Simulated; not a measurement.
# C8H22AlN at 4 levels of theory: results, times and hardware

C8H22AlN has 32 atoms, and is taken here as neutral and with spin multiplicity 3, which need not be its ground state. A run at the PBE0-D4/def2-TZVP level (448 basis functions) needed 2.5 min, on 4 threads of an Arm Neoverse V1. Every run below took under five minutes.

Neighbour distances include: Al–N 2.10 Å, Al–C 2.00 to 2.01 Å, C–N 1.48 Å, C–C 1.54 Å. Single points, computed with an electronic-structure code. Settings: unrestricted; no search from other starts. Each one ran with 4 threads of an Arm Neoverse V1.
- PBE-D4 (def2-TZVP, 448 functions; started from an earlier run): 34 s; energy −614.60705 hartree
- r²SCAN-D4 (def2-TZVP, 448 functions; started from an earlier run): 1.9 min; energy −614.98460 hartree
- PBE0-D4 (def2-TZVP, 448 functions): 2.5 min; energy −614.67535 hartree
- ωB97M-V (def2-mTZVP, 259 functions; density fitting): 3.1 min; energy −614.92260 hartree

No ratio to PBE-D4/def2-TZVP is drawn for r²SCAN-D4/def2-TZVP, PBE0-D4/def2-TZVP or ωB97M-V/def2-mTZVP, because of different settings or a start from an earlier run.

The PBE0-D4/def2-TZVP run was launched with `dft run in.yaml --threads 4 --pin off --events-out ev --progress --plain --max-ram 6963MiB`.

Times are wall-clock times, each measured once on a shared host, where other jobs can slow it. The times of the program are those of a development build of December 2026. The results hold for the settings shown, and need not be converged.
